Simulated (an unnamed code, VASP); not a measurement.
# What HSE06 cost for Ti3Sn5O16

The system is a periodic cell of composition Ti3Sn5O16. A run at the HSE06 level (72 atoms, 1×1×1 k mesh) needed 5.2 min in the unnamed code, on 7 threads of an Arm Neoverse V2.

Cell: 72 atoms, space group P1, edges of 9.436, 9.429 and 9.322 Å, angles of 90°, 11.52 Å³ per atom. Single points with forces, populations and analysis of states, run with the unnamed code. Settings: a 1×1×1 k mesh; no spin polarisation. Hardware for each run: 7 threads of an Arm Neoverse V2.

| Method | Basis | Gap (eV) | Largest force (eV/Å) | Wall time |
| --- | --- | --- | --- | --- |
| r²SCAN | PAW, 500 eV | 2.55 | 0.310 | 29 s |
| HSE06 | PAW, 420 eV | 3.78 | 0.345 | 5.2 min |

No cost ratio is given, since the runs differ in settings.

The cell is the same as above. Single point with forces and stress, run with VASP 6.6.1. Settings: plane waves to 520 eV with PAW (O, Sn_d, Ti_sv); a 1×1×1 shifted k mesh; no spin polarisation; PBEsol. Result: gap 2.67 eV, pressure 0.6 GPa, largest force 0.088 eV/Å.

Times are wall-clock times, each measured once on a shared host, where other jobs can slow it. The unnamed code was a development build of December 2026, and later builds may differ in speed. Gaps are read on the k mesh, which can miss the band edges. Results belong to these settings; their convergence is not shown here.
